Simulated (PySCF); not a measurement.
# The cost of calculations on C3H5ClO

C3H5ClO (SMILES ClC1COC1) has 10 atoms, and is taken here as neutral and with spin multiplicity 1. A run at the MP2/pcseg-1 level (99 basis functions) took 26 s in PySCF, on 1 thread of an Intel Xeon at 2.7 GHz. Every run below took under five minutes.

Neighbour distances: C–Cl 1.77 Å, C–O 1.43 Å, C–C 1.53 Å, C–H 1.09 Å. Single points with forces, computed with PySCF 2.14.0. Each run used 1 thread of an Intel Xeon at 2.7 GHz.

| Method | Basis | Energy (hartree) | Correlation energy (hartree) | HOMO–LUMO gap (eV) | Dipole (D) | Wall time | Notes |
| --- | --- | --- | --- | --- | --- | --- | --- |
| PBE | def2-SVP (99 functions) | −651.99023 | – | 5.80 | 1.18 | 41 s |  |
| TPSS | def2-SVP (99 functions) | −652.47040 | – | 6.15 | 1.23 | 74 s |  |
| HF | def2-SVP (99 functions) | −650.53551 | – | 16.38 | 1.45 | 9.3 s |  |
| B3LYP | 6-31G* (89 functions) | −652.70010 | – | 7.84 | 1.29 | 45 s | Cartesian functions |
| PBE0 | def2-SVP (99 functions) | −652.04673 | – | 8.62 | 1.27 | 39 s |  |
| MP2 | pcseg-1 (99 functions) | −651.46451 | −0.72657 | – | – | 26 s | 9 frozen orbitals |

With matching settings and hardware, TPSS/def2-SVP took about 1.8 times as long as PBE/def2-SVP, and PBE0/def2-SVP about as long. No ratio to PBE/def2-SVP is drawn for B3LYP/6-31G* or MP2/pcseg-1, since the runs differ in settings.

The MP2/pcseg-1 run was launched with `OMP_NUM_THREADS=1 python input.py`.

Each time is the wall time of a single run on a host shared with other jobs, which makes it rough. The results hold for the settings shown, and need not be converged.
